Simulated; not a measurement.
# What PBE and CCSD(T) cost for CH7NOSn

CH7NOSn has 11 atoms, and is taken here as neutral and with spin multiplicity 1. A run at the CCSD(T)/def2-TZVPP level (241 basis functions) finished in 53 s, on 8 threads of an Intel Xeon Platinum 8488C (Sapphire Rapids).

Neighbour distances include: Sn–O 2.24 Å, Sn–N 1.94 Å, C–O 1.42 Å, Sn–H 1.71 to 1.72 Å. The geometry comes from a search for a transition state. Single points, computed with an electronic-structure code. Settings: core potential. Each one ran with 8 threads of an Intel Xeon Platinum 8488C (Sapphire Rapids).

| Method | Basis | Energy (hartree) | Correlation energy (hartree) | HOMO–LUMO gap (eV) | Wall time | Notes |
| --- | --- | --- | --- | --- | --- | --- |
| BLYP-D4 | def2-TZVPP (241 functions) | −386.49252 | – | – | 0.85 s |  |
| PBE-D4 | def2-TZVPP (241 functions) | −386.38573 | – | – | 0.80 s |  |
| B97M-V | def2-TZVPP (241 functions) | −386.55354 | – | – | 2.6 s |  |
| r²SCAN-D4 | def2-TZVPP (241 functions) | −386.57296 | – | – | 1.4 s |  |
| B3LYP-D4 | def2-TZVPP (241 functions) | −386.67594 | – | – | 1.1 s |  |
| PBE0-D4 | def2-TZVPP (241 functions) | −386.39620 | – | 4.90 | 1.1 s |  |
| ωB97M-V | def2-TZVPP (241 functions) | −386.45352 | – | – | 2.8 s |  |
| PBE-QIDH | def2-TZVPP (241 functions) | −386.17007 | – | – | 2.2 s | 7 frozen orbitals |
| MP2 | def2-QZVPP (463 functions) | −385.83419 | −1.25260 | – | 8.0 s | 7 frozen orbitals |
| RPA@PBE | def2-TZVPP (241 functions) | −386.04362 | −1.53812 | – | 2.9 s | 7 frozen orbitals |
| CCSD(T) | def2-TZVPP (241 functions) | −385.61946 | −1.04927 | – | 53 s | 7 frozen orbitals |

At the same numerical settings on the same kind of machine, PBE-QIDH/def2-TZVPP took about 0.85 times as long as B97M-V/def2-TZVPP, RPA@PBE/def2-TZVPP about 1.1 times and CCSD(T)/def2-TZVPP about 20 times. A ratio under one can come from fewer iterations or a quieter host. No ratio to B97M-V/def2-TZVPP is drawn for MP2/def2-QZVPP, since the runs differ in settings.

The CCSD(T)/def2-TZVPP run was launched with `dft run in.yaml --threads 8 --pin off --events-out ev --progress --plain --max-ram 19148MiB`.

Times are wall-clock times, each measured once on a shared host, where other jobs can slow it. The times of the program are those of a development build of December 2026. Unless noted, its times include a search for a lower state from other starts. Results belong to these settings; their convergence is not shown here.
